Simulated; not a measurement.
# How long does HSE06 take for CdSi47C48?

The system is a supercell of composition CdSi47C48 with a charge of +1 per cell. A run at the HSE06 level (96 atoms, 1×1×1 shifted k mesh) needed 4.0 min, on 8 threads of an Intel Xeon 6975P-C (Granite Rapids), building on an earlier run.

Cell: 96 atoms, edges of 10.718, 10.718 and 10.129 Å, angles of 90°, 90° and 120°, 10.50 Å³ per atom. Single points with forces, computed with an electronic-structure code. Settings: spin-polarised; total moment held. Each one ran with 8 threads of an Intel Xeon 6975P-C (Granite Rapids).
- PBE (plane waves to 420 eV with PAW (an earlier set); 2×2×2 shifted mesh; started from an earlier run; also populations, field gradients and analysis of states): 50 s; gap 0.18 eV, largest force 0.186 eV/Å, net moment 1.00 μB
- r²SCAN (plane waves to 500 eV with PAW (an earlier set); 1×1×1 shifted mesh): 31 s; gap 0.47 eV, largest force 0.180 eV/Å, net moment 1.00 μB
- HSE06 (plane waves to 420 eV with PAW (an earlier set); 1×1×1 shifted mesh; started from an earlier run; also populations, field gradients and analysis of states): 4.0 min; largest force 0.367 eV/Å

No ratio to PBE is drawn for r²SCAN or HSE06, since the runs differ in settings. At one k point in this cell, the results of HSE06 may be off.

The HSE06 run was launched with `dft run input.yaml --threads 8 --pin off --max-ram 19783MiB --backend cpu --events-out ev --progress --plain --runs-dir out`.

Times are wall-clock times, each measured once on a shared host, where other jobs can slow it. The program was a development build of December 2026, and later builds may differ in speed. With spin, its times can include a search for a lower state. Gaps lie between the cell's highest filled and lowest empty level on the k mesh. The results hold for the settings shown, and need not be converged.
